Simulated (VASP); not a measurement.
How long does HSE06 take for AcAl3?

The system is a crystal of composition AcAl3. A run at the HSE06 level (4 atoms, 6×6×6 k mesh) took 50 min in VASP, with 1 MPI rank on an Intel Xeon Platinum 8559C (Emerald Rapids).

Cell: 4 atoms, space group Pm-3m, edges of 4.620 Å, angles of 90°, 24.65 Å³ per atom. Single points, computed with VASP 6.6.1. Settings: no spin polarisation.

Method  Basis                 k mesh  Gap (eV)  Pressure (GPa)  Wall time  Hardware                                                Notes
PBE     PAW (Ac, Al), 500 eV  8×8×8   none      0.0             52 s       1 MPI rank, Intel Xeon
r²SCAN  PAW (Ac, Al), 800 eV  8×8×8   none      −0.2            4.3 min    1 MPI rank, Intel Xeon                                  also fields on a grid
HSE06   PAW (Ac, Al), 400 eV  6×6×6   none      −0.7            50 min     1 MPI rank, Intel Xeon Platinum 8559C (Emerald Rapids)

No ratio to PBE is drawn for r²SCAN or HSE06, since the runs differ in hardware or settings. The times of r²SCAN and HSE06 include a first step with PBE, which took 51 s and 12 s.

Each step of the HSE06 run was launched with:
    mpirun -np 1 vasp_std > vasp.out

Each time is the wall time of a single run on a shared host, where other jobs can slow it. Results belong to these settings; their convergence is not shown here.
